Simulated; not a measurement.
# The cost of calculations on C2H3ClSi

C2H3ClSi has 7 atoms, and is taken here as neutral and with spin multiplicity 1. A run at the CCSD(T)/def2-TZVPP level (188 basis functions) needed 84 s, on 2 threads of an Arm Neoverse N1. Every run below took under five minutes.

Neighbour distances include: C–Cl 1.74 Å, Si–C 1.88 Å, C–C 1.34 Å, Si–H 1.52 Å. Single points, run with an electronic-structure code. Settings: def2-TZVPP (188 functions). Each run used 2 threads of an Arm Neoverse N1.
- PBE-D4: 3.8 s; energy −827.23771 hartree
- r²SCAN-D4: 8.5 s; energy −827.56231 hartree
- B3LYP-D4: 4.8 s; energy −827.72140 hartree
- PBE0-D4: 5.5 s; energy −827.30472 hartree, HOMO–LUMO gap 3.67 eV
- ωB97M-V: 17 s; energy −827.59568 hartree
- CCSD(T) (12 frozen orbitals): 84 s; energy −826.56246 hartree, correlation energy −0.68466 hartree

At the same numerical settings on the same kind of machine, r²SCAN-D4 took about 2.3 times as long as PBE-D4, ωB97M-V about 4.4 times and CCSD(T) about 22 times.

The CCSD(T) run was launched with `dft run in.yaml --threads 2 --pin off --events-out ev --progress --plain --max-ram 4352MiB`.

Each time is the wall time of a single run on a host shared with other jobs, which makes it rough. The times of the program are those of a development build of December 2026. Unless noted, its times include a search for a lower state from other starts. Results belong to these settings; their convergence is not shown here.
